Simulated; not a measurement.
# What LDA and CCSD(T) cost for C2H6MgO

C2H6MgO (SMILES C[CH2][Mg][OH]) has 10 atoms, and is taken here as neutral and with spin multiplicity 1. A run at the CCSD(T)/def2-TZVPP level (209 basis functions) took 74 s, on 4 threads of an Arm Neoverse V1.

Neighbour distances include: Mg–O 1.76 Å, Mg–C 2.09 Å, C–C 1.53 Å, O–H 0.95 Å. Single points, computed with an electronic-structure code. Each run used 4 threads of an Arm Neoverse V1.

| Method | Basis | Energy (hartree) | Correlation energy (hartree) | HOMO–LUMO gap (eV) | Dipole (D) | Wall time | Notes |
| --- | --- | --- | --- | --- | --- | --- | --- |
| LDA | def2-TZVPP (209 functions) | −352.96402 | – | 4.10 | – | 0.85 s |  |
| revPBE-D4 | def2-TZVPP (209 functions) | −355.14160 | – | 4.13 | – | 1.2 s |  |
| B97M-V | def2-TZVPP (209 functions) | −355.15212 | – | 4.34 | – | 6.0 s |  |
| r²SCAN-D4 | def2-TZVPP (209 functions) | −355.10546 | – | 4.68 | 0.17 | 3.0 s | also forces |
| HSE06-D4 | def2-TZVPP (209 functions) | −354.92132 | – | 5.19 | – | 1.9 s |  |
| PBE0-D4 | def2-TZVPP (209 functions) | −354.93582 | – | 5.94 | – | 1.7 s |  |
| r²SCAN0-D4 | def2-TZVPP (209 functions) | −355.08195 | – | 6.30 | – | 2.9 s |  |
| PBE-QIDH | def2-TZVPP (209 functions) | −354.87905 | – | – | – | 3.6 s | 4 frozen orbitals |
| MP2 | def2-QZVPP (414 functions) | −354.70035 | −0.89335 | – | – | 11 s | 4 frozen orbitals |
| RPA@PBE | def2-TZVPP (209 functions) | −355.04559 | −1.29105 | – | – | 3.9 s | 4 frozen orbitals |
| CCSD(T) | def2-TZVPP (209 functions) | −354.65729 | −0.86708 | – | – | 74 s | 4 frozen orbitals |

On like hardware and at like settings, PBE-QIDH/def2-TZVPP took about 2.9 times as long as revPBE-D4/def2-TZVPP, RPA@PBE/def2-TZVPP about 3.1 times and CCSD(T)/def2-TZVPP about 59 times. No ratio to revPBE-D4/def2-TZVPP is drawn for r²SCAN-D4/def2-TZVPP or MP2/def2-QZVPP, since the runs differ in settings.

The CCSD(T)/def2-TZVPP run was launched with `dft run in.yaml --threads 4 --pin off --events-out ev --progress --plain --max-ram 10444MiB`.

Each time is the wall time of a single run on a host shared with other jobs, which makes it rough. The times of the program are those of a development build of December 2026. Unless noted, its times include a search for a lower state from other starts. Results belong to these settings; their convergence is not shown here.
